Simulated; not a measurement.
How long does PBE0 take for Mg2Cl2?

Mg2Cl2 has 4 atoms, and is taken here as neutral and with spin multiplicity 1. A run at the PBE0-D4/def2-TZVP level (138 basis functions) took 1.6 s, on 4 threads of an Arm Neoverse V1, building on an earlier run. Every run below took under ten seconds.

Neighbour distances: Mg–Cl 2.34 Å, Mg–Mg 3.23 Å. Single points, run with an electronic-structure code. Settings: def2-TZVP (138 functions); no search from other starts; started from an earlier run. Each one ran with 4 threads of an Arm Neoverse V1.

Method     Energy (hartree)  HOMO–LUMO gap (eV)  Wall time
PBE-D4     −1320.09644       0.60                1.3 s
r²SCAN-D4  −1320.60006       0.61                3.0 s
PBE0-D4    −1320.19859       1.40                1.6 s

No ratio to PBE-D4 is drawn for r²SCAN-D4 or PBE0-D4, because of a start from an earlier run.

The PBE0-D4 run was launched with:
    dft run in.yaml --threads 4 --pin off --events-out ev --progress --plain --max-ram 3916MiB

Times are wall-clock times, each measured once on a host shared with other jobs, which makes it rough. The times of the program are those of a development build of December 2026. Results belong to these settings; their convergence is not shown here.
